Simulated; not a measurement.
# How long does HSE06 take for Mo32CS62?

The system is a supercell of composition Mo32CS62. A run at the HSE06 level (95 atoms, 1×1×1 shifted k mesh) took 36 s, on one NVIDIA H100 GPU and 4 threads of an AMD EPYC 7R13 (Zen 3), building on an earlier run. Every run below took under a minute.

Cell: 95 atoms, edges of 12.489, 12.489 and 12.083 Å, angles of 90°, 90° and 120°, 17.18 Å³ per atom. Single points with forces, run with an electronic-structure code. Settings: no spin polarisation. Each one ran with one NVIDIA H100 GPU and 4 threads of an AMD EPYC 7R13 (Zen 3).
- PBE (plane waves to 420 eV with PAW (an earlier set); 2×2×2 shifted mesh; started from an earlier run; also populations and analysis of states): 15 s; gap 0.75 eV, largest force 0.069 eV/Å
- r²SCAN (plane waves to 500 eV with PAW (an earlier set); 1×1×1 shifted mesh): 5.3 s; gap 1.05 eV, largest force 0.305 eV/Å
- HSE06 (plane waves to 420 eV with PAW (an earlier set); 1×1×1 shifted mesh; started from an earlier run; also populations and analysis of states): 36 s; gap 1.54 eV, largest force 0.572 eV/Å

No ratio to PBE is drawn for r²SCAN or HSE06, since the runs differ in settings.

Each time is the wall time of a single run on a host shared with other jobs, which makes it rough. Other jobs may have used the GPU too. The program was a development build of December 2026, and later builds may differ in speed. Gaps lie between the cell's highest filled and lowest empty level on the k mesh. The results hold for the settings shown, and need not be converged.
